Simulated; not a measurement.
# The cost of calculations on C2H8BrNSi2

C2H8BrNSi2 (SMILES C=CN([SiH3])[SiH2]Br) has 14 atoms, and is taken here as neutral and with spin multiplicity 1. A run at the CCSD(T)/def2-SVP level (150 basis functions) finished in 40 s, on 2 threads of an Intel Xeon Platinum 8375C (Ice Lake). Every run below took under a minute.

Neighbour distances include: Si–Br 2.24 Å, Si–N 1.75 to 1.77 Å, C–N 1.41 Å, C–C 1.34 Å. Single points, run with an electronic-structure code. Each one ran with 2 threads of an Intel Xeon Platinum 8375C (Ice Lake).

| Method | Basis | Energy (hartree) | Correlation energy (hartree) | Wall time | Notes |
| --- | --- | --- | --- | --- | --- |
| MP2 | def2-TZVPP (337 functions) | −3286.32936 | −1.05728 | 15 s | 22 frozen orbitals |
| CCSD(T) | def2-SVP (150 functions) | −3285.54877 | −0.95326 | 40 s | 22 frozen orbitals |

No cost ratio is given, since the runs differ in settings.

Another geometry was used too. Neighbour distances include: Si–Br 2.21 Å, Si–N 1.73 to 1.75 Å, C–N 1.39 Å, C–C 1.32 Å. Single point, run with an electronic-structure code. Settings: def2-SVP (150 functions); no search from other starts. r²SCAN-D4 took 3.6 s on 2 threads of an Intel Xeon Platinum 8375C (Ice Lake). Result: energy −3288.23901 hartree, HOMO–LUMO gap 5.09 eV.

The CCSD(T)/def2-SVP run was launched with `dft run input.yaml --threads 2 --pin off --max-ram 5220MiB --events-out events.jsonl --progress --plain --runs-dir runs`.

Each time is the wall time of a single run on a host shared with other jobs, which makes it rough. The program was a development build of December 2026, and later builds may differ in speed. Unless noted, its times include a search for a lower state from other starts. Results belong to these settings; their convergence is not shown here.
